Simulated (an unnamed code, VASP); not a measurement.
# How long does r²SCAN take for BaHg2Ge2?

The system is a crystal of composition BaHg2Ge2. A relaxation of cell and atoms at the r²SCAN level (5 atoms, 4×4×4 k mesh) took 75 min in VASP, with 1 MPI rank on an AMD EPYC 7R13 (Zen 3).

Starting cell: 5 atoms, space group I4/mmm, edges of 4.922, 4.922 and 6.910 Å, angles of 69.1°, 69.1° and 90°, 28.92 Å³ per atom. Relaxation of cell and atoms, run with VASP 6.6.1. Settings: plane waves to 550 eV with PAW (Ba_sv, Ge_d, Hg); a 4×4×4 k mesh; no spin polarisation. r²SCAN took 75 min with 1 MPI rank on an AMD EPYC 7R13 (Zen 3). Result: relaxed volume 26.06 Å³/atom, no gap.

The time of r²SCAN includes a first relaxation with PBE, which took 18 min. A busy host probably lengthened the run of r²SCAN.

Starting cell: 5 atoms, space group I4/mmm, edges of 4.791, 4.791 and 6.767 Å, angles of 69.3°, 69.3° and 90°, 26.89 Å³ per atom. Relaxation of cell and atoms, run with the unnamed code. Further output: fields on a grid. Settings: plane waves to 420 eV with PAW; a 4×4×4 k mesh; no spin polarisation. PBEsol result: relaxed volume 24.86 Å³/atom.

Each step of the r²SCAN run was launched with `mpirun -np 1 vasp_std > vasp.out`.

Each time is the wall time of a single run on a shared host, where other jobs can slow it. The unnamed code was a development build of December 2026. Results belong to these settings; their convergence is not shown here.
